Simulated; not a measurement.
# The cost of calculations on C6H3FZr

C6H3FZr has 11 atoms, and is taken here as neutral and with spin multiplicity 3, which need not be its ground state. A run at the CCSD(T)/def2-SVP level (144 basis functions) needed 8.4 min, on 2 threads of an Arm Neoverse V2. Every run below took under ten minutes.

Neighbour distances: Zr–F 1.90 Å, Zr–C 2.20 to 2.21 Å, C–C 1.23 to 1.66 Å, C–H 1.08 Å. Single points, run with an electronic-structure code. Settings: unrestricted; core potential. Hardware for each run: 2 threads of an Arm Neoverse V2.

| Method | Basis | Energy (hartree) | Correlation energy (hartree) | Wall time | Notes |
| --- | --- | --- | --- | --- | --- |
| MP2 | def2-TZVPP (315 functions) | −376.33245 | −1.44550 | 2.1 min | 7 frozen orbitals |
| CCSD(T) | def2-SVP (144 functions) | −375.72633 | −1.24063 | 8.4 min | 7 frozen orbitals |

No ratio is drawn from the two times, since the runs differ in settings. ⟨S²⟩ of the unrestricted determinant reaches 2.37, against 2.00 for a pure spin state.

The CCSD(T)/def2-SVP run was launched with `dft run input.yaml --threads 2 --pin off --max-ram 6090MiB --events-out events.jsonl --progress --plain --runs-dir runs`.

Times are wall-clock times, each measured once on a shared host, where other jobs can slow it. The program was a development build of December 2026, and later builds may differ in speed. Unless noted, its times include a search for a lower state from other starts. Results belong to these settings; their convergence is not shown here.
